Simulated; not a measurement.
# How long does PBE0 take for OsO3?

OsO3 has 4 atoms, and is taken here with a charge of −1 and with spin multiplicity 2. A run at the PBE0-D4/def2-TZVPD level (163 basis functions) finished in 31 s, on 4 threads of an Intel Xeon at 2.5 GHz, building on an earlier run. Every run below took under five minutes.

Neighbour distances: Os–O 1.74 to 1.80 Å, O–O 1.30 Å. Single points, run with an electronic-structure code. Settings: def2-TZVPD (163 functions); unrestricted; no search from other starts; core potential; started from an earlier run. Each run used 4 threads of an Intel Xeon at 2.5 GHz.

| Method | Energy (hartree) | Wall time | Notes |
| --- | --- | --- | --- |
| LDA | −314.74386 | 15 s |  |
| PBE-D4 | −316.28260 | 65 s | also forces |
| r²SCAN-D4 | −316.37386 | 46 s |  |
| PBE0-D4 | −316.16571 | 31 s |  |
| ωB97M-V | −316.24420 | 2.2 min |  |

No ratio to PBE-D4 is drawn for r²SCAN-D4, PBE0-D4 or ωB97M-V, since the runs differ in settings.

The PBE0-D4 run was launched with `dft run in.yaml --threads 4 --pin off --events-out ev --progress --plain --max-ram 3916MiB`.

Each time is the wall time of a single run on a host shared with other jobs, which makes it rough. The program was a development build of December 2026, and later builds may differ in speed. Results belong to these settings; their convergence is not shown here.
